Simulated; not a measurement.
# CH2AlOS at 2 levels of theory: results, times and hardware

CH2AlOS (SMILES [OH][Al]1[CH][S]1) has 6 atoms, and is taken here as neutral and with spin multiplicity 2. A geometry optimisation at the ωB97X-V/def2-SVP level (74 basis functions) finished in 59 s, on 1 thread of an AMD EPYC 9R45 (Zen 5).

Neighbour distances at the start include: Al–S 2.20 Å, C–S 1.85 Å, Al–O 1.70 Å, Al–C 1.83 Å. Geometry optimisation, computed with an electronic-structure code. Settings: def2-SVP (74 functions); unrestricted. ωB97X-V took 59 s on 1 thread of an AMD EPYC 9R45 (Zen 5). Result: energy −754.71861 hartree, dipole 2.86 D.

Neighbour distances at the start include: Al–S 2.26 Å, C–S 1.84 Å, Al–O 1.64 Å, Al–C 1.91 Å. Geometry optimisation, run with an electronic-structure code. Settings: STO-3G (30 functions); unrestricted. BLYP took 33 s on 1 thread of an Arm Neoverse V2. Result: energy −746.13612 hartree, dipole 2.46 D.

The ωB97X-V/def2-SVP run was launched with `dft run input.yaml --threads 1 --pin off --max-ram 2560MiB --backend cpu --events-out ev --progress --plain --runs-dir out`.

Each time is the wall time of a single run on a shared host, where other jobs can slow it. The times of the program are those of a development build of December 2026. Unless noted, its times include a search for a lower state from other starts. Results belong to these settings; their convergence is not shown here.
